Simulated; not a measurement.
# What HF and r²SCAN cost for CH5AlBCaCl

CH5AlBCaCl has 10 atoms, and is taken here as neutral and with spin multiplicity 1. A run at the r²SCAN-D4/def2-SVP level (113 basis functions) finished in 3.3 s, on 2 threads of an Arm Neoverse V1. Every run below took under ten seconds.

Neighbour distances include: Ca–Cl 2.95 Å, Ca–Al 2.79 Å, Al–Cl 2.78 Å, Ca–C 2.62 Å. No bond of normal length joins CH3AlBCaCl, H and H, which come within 0.83 Å. Single points, run with an electronic-structure code. Each one ran with 2 threads of an Arm Neoverse V1.

| Method | Basis | Energy (hartree) | Wall time | Notes |
| --- | --- | --- | --- | --- |
| r²SCAN-D4 | def2-SVP (113 functions) | −1445.44592 | 3.3 s | no search from other starts |
| HF | STO-3G (46 functions) | −1427.83084 | 0.46 s |  |

No ratio is drawn from the two times, since the runs differ in settings.

The r²SCAN-D4/def2-SVP run was launched with `dft run input.yaml --threads 2 --pin off --max-ram 4350MiB --events-out events.jsonl --progress --plain --runs-dir runs`.

Each time is the wall time of a single run on a host shared with other jobs, which makes it rough. The program was a development build of December 2026, and later builds may differ in speed. Unless noted, its times include a search for a lower state from other starts. Results belong to these settings; their convergence is not shown here.
